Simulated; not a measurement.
LiBa8Zr8O24 at 2 levels of theory: results, times and hardware

The system is a supercell of composition LiBa8Zr8O24. A run at the HSE06 level (41 atoms, 1×1×1 shifted k mesh) took 14 s, on one NVIDIA GB200 GPU and 8 threads of an Arm Neoverse V2. Every run below took under five minutes.

Cell: 41 atoms, edges of 8.362 Å, angles of 90°, 14.26 Å³ per atom. Single point with forces, populations and analysis of states, computed with an electronic-structure code. Settings: plane waves to 420 eV with PAW; a 1×1×1 shifted k mesh; spin-polarised; symmetry off. HSE06 took 14 s on one NVIDIA GB200 GPU and 8 threads of an Arm Neoverse V2. Result: gap 0.52 eV, largest force 0.224 eV/Å, net moment 1.00 μB.

At one k point in this cell, the results of HSE06 may be off.

Starting cell: 41 atoms, edges of 8.362 Å, angles of 90°, 14.26 Å³ per atom. Its atoms' positions may differ from those above. Relaxation of the atoms, computed with an electronic-structure code. Further output: populations and fields on a grid. Settings: plane waves to 420 eV with PAW; a 1×1×1 shifted k mesh; spin-polarised; symmetry off. PBEsol took 3.1 min on 8 threads of an Arm Neoverse V2. Result: gap 0.11 eV, net moment 1.00 μB.

The HSE06 run was launched with:
    dft run in.yaml --threads 8 --pin off --max-ram 118750MiB --runs-dir r --events-out ev --progress --plain --backend cuda --devices 0, --max-vram 170GiB

Times are wall-clock times, each measured once on a shared host, where other jobs can slow it. Other jobs may have used the GPU too. The times of the program are those of a development build of December 2026. With spin, its times can include a search for a lower state. Gaps lie between the cell's highest filled and lowest empty level on the k mesh. The 1×1×1 mesh is coarse, and a denser one would cost more. The results hold for the settings shown, and need not be converged.
